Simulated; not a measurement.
# What HF and r²SCAN cost for C7H8O

C7H8O (SMILES C#CC(=CC=C)OC) has 16 atoms, and is taken here as neutral and with spin multiplicity 1. A run at the r²SCAN-D4/def2-SVP level (152 basis functions) finished in 2.5 s, on 2 threads of an Arm Neoverse V2. Every run below took under ten seconds.

Neighbour distances: C–O 1.36 to 1.40 Å, C–C 1.20 to 1.44 Å, C–H 1.05 to 1.10 Å. Single points, computed with an electronic-structure code. Each one ran with 2 threads of an Arm Neoverse V2.

| Method | Basis | Energy (hartree) | HOMO–LUMO gap (eV) | Wall time | Notes |
| --- | --- | --- | --- | --- | --- |
| r²SCAN-D4 | def2-SVP (152 functions) | −346.19667 | 3.49 | 2.5 s | no search from other starts |
| HF | STO-3G (48 functions) | −340.16343 | – | 0.26 s |  |

No ratio is drawn from the two times, since the runs differ in settings.

The r²SCAN-D4/def2-SVP run was launched with `dft run input.yaml --threads 2 --pin off --max-ram 5220MiB --events-out events.jsonl --progress --plain --runs-dir runs`.

Times are wall-clock times, each measured once on a shared host, where other jobs can slow it. The program was a development build of December 2026, and later builds may differ in speed. Unless noted, its times include a search for a lower state from other starts. Results belong to these settings; their convergence is not shown here.
